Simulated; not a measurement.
# What PBE and PBE0 cost for C2H4BSi

C2H4BSi (SMILES C#CB[SiH2+]) has 8 atoms, and is taken here with a charge of +1 and with spin multiplicity 1. A geometry optimisation at the PBE0-D4/def2-TZVP level (154 basis functions) took 65 s, on 2 threads of an Intel Xeon Platinum 8488C (Sapphire Rapids). Every run below took under five minutes.

Neighbour distances at the start include: B–Si 1.98 Å, C–C 1.21 Å, B–C 1.48 Å, Si–H 1.47 Å. Geometry optimisations, computed with an electronic-structure code.
- PBE-D4 (cc-pVDZ, 80 functions): 49 s on 1 thread of an Intel Xeon Platinum 8488C (Sapphire Rapids); energy −392.28304 hartree
- CAM-B3LYP-D4 (def2-SVP, 80 functions): 43 s on 2 threads of an Intel Xeon Platinum 8488C (Sapphire Rapids); energy −392.33778 hartree
- PBE0-D4 (def2-TZVP, 154 functions): 65 s on 2 threads of an Intel Xeon Platinum 8488C (Sapphire Rapids); energy −392.36564 hartree

No ratio to PBE-D4/cc-pVDZ is drawn for CAM-B3LYP-D4/def2-SVP or PBE0-D4/def2-TZVP, since the runs differ in hardware and settings.

The PBE0-D4/def2-TZVP run was launched with `dft run in.yaml --threads 2 --pin off --events-out ev --progress --plain --max-ram 4352MiB`.

Times are wall-clock times, each measured once on a host shared with other jobs, which makes it rough. The times of the program are those of a development build of December 2026. Unless noted, its times include a search for a lower state from other starts. The results hold for the settings shown, and need not be converged.
